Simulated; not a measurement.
# What PBE and CCSD(T) cost for AuF4

AuF4 has 5 atoms, and is taken here as neutral and with spin multiplicity 2. A run at the CCSD(T)/def2-SVPD level (127 basis functions) needed 6.7 min, on 2 threads of an Arm Neoverse V1, building on an earlier run.

Neighbour distances: Au–F 1.93 Å. Single points, computed with an electronic-structure code. Settings: unrestricted; no search from other starts; core potential; started from an earlier run. Hardware for each run: 2 threads of an Arm Neoverse V1.

| Method | Basis | Energy (hartree) | Correlation energy (hartree) | Wall time | Notes |
| --- | --- | --- | --- | --- | --- |
| PBE-D4 | def2-TZVPD (203 functions) | −534.85332 | – | 8.0 s |  |
| revPBE-D4 | def2-TZVPD (203 functions) | −535.13461 | – | 6.5 s |  |
| r²SCAN-D4 | def2-TZVPD (203 functions) | −535.06542 | – | 17 s |  |
| HSE06-D4 | def2-TZVPD (203 functions) | −534.72663 | – | 24 s |  |
| PBE0-D4 | def2-TZVPD (203 functions) | −534.74231 | – | 22 s |  |
| r²SCANh-D4 | def2-TZVPD (203 functions) | −534.99573 | – | 38 s |  |
| B2PLYP | def2-TZVPD (203 functions) | −534.73872 | – | 29 s | 4 frozen orbitals |
| CCSD(T) | def2-SVPD (127 functions) | −533.20815 | −1.21226 | 6.7 min | 4 frozen orbitals |

No ratio to PBE-D4/def2-TZVPD is drawn for the higher levels, because of different settings or a start from an earlier run. The T1 diagnostic reaches 0.090, so coupled cluster is less dependable here than usual.

The CCSD(T)/def2-SVPD run was launched with `dft run in.yaml --threads 2 --pin off --events-out ev --progress --plain --max-ram 4352MiB`.

Each time is the wall time of a single run on a host shared with other jobs, which makes it rough. The program was a development build of December 2026, and later builds may differ in speed. The results hold for the settings shown, and need not be converged.
